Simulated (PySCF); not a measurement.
C5H7BCl2: results and run times by method

C5H7BCl2 has 15 atoms, and is taken here as neutral and with spin multiplicity 1. An NMR calculation at the PBE0/pcSseg-1 level (185 basis functions) finished in 20 s in PySCF, on 1 thread of an Arm Neoverse V2. Every run below took under a minute.

Neighbour distances: B–Cl 1.76 Å, C–C 1.34 to 1.49 Å, B–C 1.55 Å, C–H 1.09 to 1.10 Å. NMR calculations, run with PySCF 2.14.0 (with in-house routines). Settings: pcSseg-1 (185 functions); density fitting. Each one ran with 1 thread of an Arm Neoverse V2.

Method  Mean C shielding (ppm)  Mean H shielding (ppm)  HOMO–LUMO gap (eV)  Wall time
B97-D   65.0                    26.92                   3.33                30 s
PBE0    65.2                    26.71                   5.11                20 s

No cost ratio is given, because of possibly different loads on the hosts.

Each time is the wall time of a single run on a shared host, where other jobs can slow it. Results belong to these settings; their convergence is not shown here.
